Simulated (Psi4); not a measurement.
How long does PBE0 take for SiN2H4?

SiN2H4 has 7 atoms, and is taken here with a charge of −1 and with spin multiplicity 2. A run at the PBE0/aug-cc-pVDZ level (109 basis functions) needed 40 s in Psi4, on 1 thread of an AMD EPYC 9R45 (Zen 5).

Neighbour distances: Si–N 1.72 Å, N–H 1.00 to 1.01 Å. Single points, run with Psi4 1.11. Settings: aug-cc-pVDZ (109 functions); unrestricted.

Method     Energy (hartree)  Wall time  Hardware                                       Notes
revPBE     −401.34120        35 s       1 thread, Intel Xeon 6975P-C (Granite Rapids)
r²SCAN     −401.34023        83 s       1 thread, Intel Xeon 6975P-C (Granite Rapids)  also forces
CAM-B3LYP  −401.37010        78 s       1 thread, Intel Xeon 6975P-C (Granite Rapids)  also forces
PBE0       −401.18218        40 s       1 thread, AMD EPYC 9R45 (Zen 5)                also forces
ωB97X      −401.37027        77 s       1 thread, Intel Xeon 6975P-C (Granite Rapids)  also forces

No ratio to revPBE is drawn for the higher levels, since the runs differ in hardware or settings. The highest filled level lies above zero in at least one run, where the extra charge is then held only by the finite basis.

The PBE0 run was launched with:
    psi4 --qcschema job.json -n 1 --memory 1600MB

Times are wall-clock times, each measured once on a host shared with other jobs, which makes it rough. The results hold for the settings shown, and need not be converged.
